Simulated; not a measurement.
# GaN2: results and run times by method

GaN2 has 3 atoms, and is taken here as neutral and with spin multiplicity 2. A run at the CCSDT(Q)/cc-pVDZ level (55 basis functions) needed 2.1 min, on 1 thread of an Arm Neoverse V1. Every run below took under five minutes.

Neighbour distances: Ga–N 1.81 Å. Single points, computed with an electronic-structure code. Settings: unrestricted.

| Method | Basis | Energy (hartree) | Correlation energy (hartree) | Dipole (D) | Wall time | Hardware | Notes |
| --- | --- | --- | --- | --- | --- | --- | --- |
| LDA | cc-pVDZ (55 functions) | −2030.16092 | – | – | 7.5 s | 1 thread, Arm Neoverse V1 |  |
| PBE | cc-pVDZ (55 functions) | −2033.68147 | – | – | 22 s | 1 thread, Arm Neoverse V1 |  |
| r²SCAN | cc-pVDZ (55 functions) | −2034.02411 | – | 0.77 | 59 s | 1 thread, Arm Neoverse V1 | also forces |
| HF | cc-pVDZ (55 functions) | −2031.93111 | – | – | 6.5 s | 1 thread, Arm Neoverse V1 |  |
| B3LYP | cc-pVDZ (55 functions) | −2034.13493 | – | – | 11 s | 1 thread, Arm Neoverse V1 |  |
| HSE06 | cc-pVDZ (55 functions) | −2033.69997 | – | – | 15 s | 1 thread, Arm Neoverse V1 |  |
| PBE0 | cc-pVDZ (55 functions) | −2033.70472 | – | 1.30 | 12 s | 1 thread, Arm Neoverse V1 | also forces |
| B2PLYP | cc-pVDZ (55 functions) | −2033.56861 | – | – | 19 s | 1 thread, Arm Neoverse V1 | 16 frozen orbitals |
| MP2 | cc-pVDZ (55 functions) | −2032.19009 | −0.26473 | – | 0.99 s | 1 thread, Arm Neoverse V1 | 16 frozen orbitals; no search from other starts |
| RPA@PBE | cc-pVDZ (55 functions) | −2032.40293 | −0.56685 | – | 28 s | 1 thread, Arm Neoverse V1 | 16 frozen orbitals |
| RPA@PBE | cc-pVTZ (103 functions) | −2032.62893 | −0.69452 | – | 13 s | 1 × NVIDIA H100 + 2 threads, AMD EPYC 7R13 (Zen 3) | 16 frozen orbitals |
| CCSDT(Q) | cc-pVDZ (55 functions) | −2032.27615 | −0.35078 | – | 2.1 min | 1 thread, Arm Neoverse V1 | 16 frozen orbitals |

No ratio to PBE/cc-pVDZ is drawn for the higher levels, because of different hardware or settings or searches for a lower state. Some correlated runs don't start from the lowest Hartree–Fock determinant. ⟨S²⟩ of the unrestricted determinant reaches 2.25, against 0.75 for a pure spin state. The T1 diagnostic reaches 0.080, so coupled cluster is less dependable here than usual.

The CCSDT(Q)/cc-pVDZ run was launched with `dft run in.yaml --threads 1 --pin off --events-out ev --progress --plain --max-ram 2393MiB`.

Times are wall-clock times, each measured once on a host shared with other jobs, which makes it rough. Other jobs may have used the GPU too. The times of the program are those of a development build of December 2026. Unless noted, its times include a search for a lower state from other starts. Results belong to these settings; their convergence is not shown here.
